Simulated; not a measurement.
# Timings for ZrSi3H9O3F: LDA, CCSD(T) and more

ZrSi3H9O3F has 17 atoms, and is taken here as neutral and with spin multiplicity 1. A run at the CCSD(T)/def2-TZVPP level (432 basis functions) needed 38 s, on one NVIDIA H100 GPU and 5 threads of an AMD EPYC 7R13 (Zen 3). Every run below took under a minute.

Neighbour distances include: Zr–Si 3.57 Å, Zr–F 1.91 Å, Zr–O 1.94 Å, Si–O 1.64 Å. Single points, run with an electronic-structure code. Settings: core potential. Each run used one NVIDIA H100 GPU and 5 threads of an AMD EPYC 7R13 (Zen 3).

| Method | Basis | Energy (hartree) | Correlation energy (hartree) | HOMO–LUMO gap (eV) | Dipole (D) | Wall time | Notes |
| --- | --- | --- | --- | --- | --- | --- | --- |
| LDA | def2-TZVPP (432 functions) | −1241.15294 | – | 5.81 | – | 6.0 s |  |
| revPBE-D4 | def2-TZVPP (432 functions) | −1246.82416 | – | 6.03 | – | 6.5 s |  |
| B97M-V | def2-TZVPP (432 functions) | −1246.74396 | – | 6.42 | – | 9.0 s |  |
| r²SCAN-D4 | def2-TZVPP (432 functions) | −1246.85642 | – | 6.65 | 1.18 | 11 s | also forces |
| HSE06-D4 | def2-TZVPP (432 functions) | −1246.30226 | – | 7.36 | – | 7.0 s |  |
| PBE0-D4 | def2-TZVPP (432 functions) | −1246.33885 | – | 8.11 | – | 8.0 s |  |
| r²SCAN0-D4 | def2-TZVPP (432 functions) | −1246.75630 | – | 8.63 | – | 5.5 s |  |
| PBE-QIDH | def2-TZVPP (432 functions) | −1245.98462 | – | – | – | 7.5 s | 19 frozen orbitals |
| MP2 | def2-QZVPP (789 functions) | −1245.11935 | −1.83695 | – | – | 12 s | 19 frozen orbitals |
| RPA@PBE | def2-TZVPP (432 functions) | −1245.79415 | −2.70440 | – | – | 12 s | 19 frozen orbitals |
| CCSD(T) | def2-TZVPP (432 functions) | −1245.02576 | −1.79248 | – | – | 38 s | 19 frozen orbitals |

No ratio to LDA/def2-TZVPP is drawn for the higher levels, because of different settings or a GPU on a shared host. A busy host probably lengthened the runs of PBE0-D4/def2-TZVPP and RPA@PBE/def2-TZVPP.

The CCSD(T)/def2-TZVPP run was launched with `dft run in.yaml --threads 5 --pin off --events-out ev --progress --plain --max-ram 66560MiB --backend cuda --devices 0, --max-vram 37GiB`.

Times are wall-clock times, each measured once on a host shared with other jobs, which makes it rough. Other jobs may have used the GPU too. The program was a development build of December 2026, and later builds may differ in speed. Unless noted, its times include a search for a lower state from other starts. The results hold for the settings shown, and need not be converged.
